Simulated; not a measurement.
# How long does PBE0 take for C5H4CuF6O2P?

C5H4CuF6O2P has 19 atoms, and is taken here with a charge of −1 and with spin multiplicity 2. A run at the PBE0-D4/def2-TZVP level (509 basis functions) needed 9.0 s, on one NVIDIA H100 GPU and 2 threads of an AMD EPYC 7R13 (Zen 3). Every run below took under ten seconds.

Neighbour distances include: Cu–P 2.15 Å, Cu–O 1.97 Å, C–F 1.35 Å, C–O 1.27 Å. Single points, run with an electronic-structure code. Settings: def2-TZVP (509 functions); unrestricted; no search from other starts; density fitting. Each one ran with one NVIDIA H100 GPU and 2 threads of an AMD EPYC 7R13 (Zen 3).
- BLYP-D4 (started from an earlier run): 8.0 s; energy −2924.84826 hartree
- PBE-D4 (started from an earlier run): 8.5 s; energy −2923.52124 hartree
- PBE0-D4: 9.0 s; energy −2923.52961 hartree

No ratio to PBE-D4 is drawn for PBE0-D4, since the runs differ in settings. The highest filled level lies above zero in at least one run, where the extra charge is then held only by the finite basis.

The PBE0-D4 run was launched with `dft run in.yaml --threads 2 --pin off --events-out ev --progress --plain --max-ram 32768MiB --backend cuda --devices 0, --max-vram 18GiB`.

Times are wall-clock times, each measured once on a host shared with other jobs, which makes it rough. Other jobs may have used the GPU too. The times of the program are those of a development build of December 2026. Results belong to these settings; their convergence is not shown here.
